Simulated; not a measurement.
Timings for C5H6BN: r²SCAN, CCSD(T) and more

C5H6BN (SMILES Bc1cccnc1) has 13 atoms, and is taken here as neutral and with spin multiplicity 1. A run at the CCSD(T)/def2-SVP level (128 basis functions) needed 9.6 s, on 2 threads of an Intel Xeon 6975P-C (Granite Rapids).

Neighbour distances include: C–N 1.33 to 1.34 Å, C–C 1.39 to 1.42 Å, B–C 1.54 Å, C–H 1.09 to 1.10 Å. Single points, run with an electronic-structure code. Hardware for each run: 2 threads of an Intel Xeon 6975P-C (Granite Rapids).

Method   Basis                       Energy (hartree)  Correlation energy (hartree)  Wall time  Notes
MP2      def2-TZVPP (301 functions)  −273.12044        −1.07264                      8.7 s      7 frozen orbitals
CCSD(T)  def2-SVP (128 functions)    −272.71663        −0.96771                      9.6 s      7 frozen orbitals

No cost ratio is given, since the runs differ in settings.

Another geometry was used too. Neighbour distances include: C–N 1.32 Å, C–C 1.38 to 1.40 Å, B–C 1.55 Å, C–H 1.08 Å. Single point, run with an electronic-structure code. Settings: def2-SVP (128 functions); no search from other starts. r²SCAN-D4 took 1.5 s on 2 threads of an Intel Xeon 6975P-C (Granite Rapids). Result: energy −273.34978 hartree, HOMO–LUMO gap 3.20 eV.

The CCSD(T)/def2-SVP run was launched with:
    dft run input.yaml --threads 2 --pin off --max-ram 5220MiB --events-out events.jsonl --progress --plain --runs-dir runs

Times are wall-clock times, each measured once on a shared host, where other jobs can slow it. The program was a development build of December 2026, and later builds may differ in speed. Unless noted, its times include a search for a lower state from other starts. The results hold for the settings shown, and need not be converged.
